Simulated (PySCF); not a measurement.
# C6H11NS at 2 levels of theory: results, times and hardware

C6H11NS (SMILES C=CCCC(=S)NC) has 19 atoms, and is taken here as neutral and with spin multiplicity 1. An NMR calculation at the PBE0/pcSseg-1 level (198 basis functions) finished in 35 s in PySCF, on 1 thread of an Arm Neoverse V1. Every run below took under a minute.

Neighbour distances include: C–S 1.64 Å, C–N 1.34 to 1.44 Å, C–C 1.32 to 1.53 Å, N–H 1.01 Å. NMR calculations with field gradients, computed with PySCF 2.14.0 (with in-house routines). Settings: pcSseg-1 (198 functions); density fitting. Each one ran with 1 thread of an Arm Neoverse V1.
- BHandHLYP: 38 s; mean C shielding 85.0 ppm, mean H shielding 27.97 ppm, HOMO–LUMO gap 7.46 eV
- PBE0: 35 s; mean C shielding 87.4 ppm, mean H shielding 27.71 ppm, HOMO–LUMO gap 5.33 eV

Each time is the wall time of a single run on a shared host, where other jobs can slow it. Results belong to these settings; their convergence is not shown here.
